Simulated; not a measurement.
# Timings for CHFS: r²SCAN, CCSD(T) and more

CHFS (SMILES F[C]=[SH+]) has 4 atoms, and is taken here with a charge of +1 and with spin multiplicity 2. A run at the CCSD(T)/def2-TZVPP level (118 basis functions) needed 44 s, on 1 thread of an Arm Neoverse V1. Every run below took under a minute.

Neighbour distances: C–S 1.64 Å, C–F 1.24 Å, S–H 1.36 Å. Single points, computed with an electronic-structure code. Settings: unrestricted. Each one ran with 1 thread of an Arm Neoverse V1.
- PBE0 (def2-TZVPD, 132 functions; also forces): 5.7 s; energy −536.10480 hartree
- CCSD(T) (def2-TZVPP, 118 functions; 7 frozen orbitals): 44 s; energy −535.67538 hartree, correlation energy −0.57882 hartree

No cost ratio is given, since the runs differ in settings.

Another geometry was used too. Neighbour distances: C–S 1.60 Å, C–F 1.26 Å, S–H 1.39 Å. Single point, run with an electronic-structure code. Settings: def2-SVP (51 functions); unrestricted; no search from other starts. r²SCAN-D4 took 2.0 s on 1 thread of an Arm Neoverse V1. Result: energy −535.98174 hartree.

The CCSD(T)/def2-TZVPP run was launched with `dft run input.yaml --threads 1 --pin off --max-ram 2610MiB --events-out events.jsonl --progress --plain --runs-dir runs`.

Times are wall-clock times, each measured once on a host shared with other jobs, which makes it rough. The times of the program are those of a development build of December 2026. Unless noted, its times include a search for a lower state from other starts. Results belong to these settings; their convergence is not shown here.
